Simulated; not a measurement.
# What PBE and RPA@PBE cost for HfF3

HfF3 has 4 atoms, and is taken here as neutral and with spin multiplicity 4, which need not be its ground state. A run at the RPA@PBE/def2-SVP level (74 basis functions) needed 29 s, on 1 thread of an AMD EPYC 7R13 (Zen 3). Every run below took under a minute.

Neighbour distances: Hf–F 1.91 to 2.13 Å. Single points, computed with an electronic-structure code. Settings: def2-SVP (74 functions); unrestricted; core potential. Each one ran with 1 thread of an AMD EPYC 7R13 (Zen 3).

| Method | Energy (hartree) | Correlation energy (hartree) | Dipole (D) | Wall time | Notes |
| --- | --- | --- | --- | --- | --- |
| PBE | −347.04196 | – | – | 19 s |  |
| r²SCAN | −347.19959 | – | 0.02 | 40 s | also forces |
| HF | −345.54864 | – | – | 6.0 s |  |
| B3LYP | −347.31019 | – | – | 7.0 s |  |
| BHLYP | −347.07312 | – | – | 8.5 s |  |
| PBE0 | −346.99327 | – | 0.04 | 12 s | also forces |
| B2PLYP | −346.89810 | – | – | 15 s | 7 frozen orbitals |
| RPA@PBE | −346.43971 | −0.95581 | – | 29 s | 7 frozen orbitals |

No ratio to PBE is drawn for the higher levels, because of different settings or searches for a lower state.

The RPA@PBE run was launched with `dft run in.yaml --threads 1 --pin off --events-out ev --progress --plain --max-ram 2816MiB --backend cpu`.

Each time is the wall time of a single run on a host shared with other jobs, which makes it rough. The program was a development build of December 2026, and later builds may differ in speed. Unless noted, its times include a search for a lower state from other starts. Results belong to these settings; their convergence is not shown here.
